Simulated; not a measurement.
# Timings for CH3BOS2: LDA, CCSD(T) and more

CH3BOS2 (SMILES B1OCSS1) has 8 atoms, and is taken here as neutral and with spin multiplicity 1. A run at the CCSD(T)/def2-TZVPP level (219 basis functions) needed 39 s, on 2 threads of an Intel Xeon 6975P-C (Granite Rapids). Every run below took under a minute.

Neighbour distances include: S–S 2.08 Å, C–S 1.81 Å, B–S 1.80 Å, C–O 1.41 Å. Single points, run with an electronic-structure code. Each one ran with 2 threads of an Intel Xeon 6975P-C (Granite Rapids).

| Method | Basis | Energy (hartree) | Correlation energy (hartree) | HOMO–LUMO gap (eV) | Dipole (D) | Wall time | Notes |
| --- | --- | --- | --- | --- | --- | --- | --- |
| LDA | def2-TZVPP (219 functions) | −932.60679 | – | 2.97 | – | 1.2 s |  |
| revPBE-D4 | def2-TZVPP (219 functions) | −936.35156 | – | 3.10 | – | 1.8 s |  |
| B97M-V | def2-TZVPP (219 functions) | −936.29892 | – | 3.65 | – | 6.5 s |  |
| r²SCAN-D4 | def2-TZVPP (219 functions) | −936.38544 | – | 3.46 | 1.40 | 3.7 s | also forces |
| HSE06-D4 | def2-TZVPP (219 functions) | −936.06022 | – | 4.43 | – | 3.0 s |  |
| PBE0-D4 | def2-TZVPP (219 functions) | −936.08238 | – | 5.21 | – | 2.8 s |  |
| r²SCAN0-D4 | def2-TZVPP (219 functions) | −936.35891 | – | 5.44 | – | 4.2 s |  |
| B2PLYP | def2-TZVPP (219 functions) | −936.15062 | – | – | – | 4.6 s | 13 frozen orbitals |
| MP2 | def2-QZVPP (401 functions) | −935.29780 | −0.90512 | – | – | 17 s | 13 frozen orbitals |
| RPA@PBE | def2-TZVPP (219 functions) | −935.66614 | −1.36648 | – | – | 4.1 s | 13 frozen orbitals |
| CCSD(T) | def2-TZVPP (219 functions) | −935.28383 | −0.91999 | – | – | 39 s | 13 frozen orbitals |

On like hardware and at like settings, B2PLYP/def2-TZVPP took about 3.7 times as long as LDA/def2-TZVPP, RPA@PBE/def2-TZVPP about 3.3 times and CCSD(T)/def2-TZVPP about 31 times. No ratio to LDA/def2-TZVPP is drawn for r²SCAN-D4/def2-TZVPP or MP2/def2-QZVPP, since the runs differ in settings.

Neighbour distances at the start include: S–S 2.14 Å, C–S 1.84 Å, B–S 1.81 Å, C–O 1.42 Å. Geometry optimisations, run with an electronic-structure code.

| Method | Basis | Energy (hartree) | Dipole (D) | Wall time | Hardware |
| --- | --- | --- | --- | --- | --- |
| r²SCAN-D4 | def2-SVP (93 functions) | −935.94492 | 1.60 | 59 s | 1 thread, Arm Neoverse V1 |
| PBE0-D4 | def2-TZVP (185 functions) | −936.08134 | 1.36 | 33 s | 2 threads, Intel Xeon 6975P-C (Granite Rapids) |

No ratio is drawn from the two times, since the runs differ in hardware and settings.

The CCSD(T)/def2-TZVPP run was launched with `dft run in.yaml --threads 2 --pin off --events-out ev --progress --plain --max-ram 4352MiB`.

Times are wall-clock times, each measured once on a host shared with other jobs, which makes it rough. The times of the program are those of a development build of December 2026. Unless noted, its times include a search for a lower state from other starts. Results belong to these settings; their convergence is not shown here.
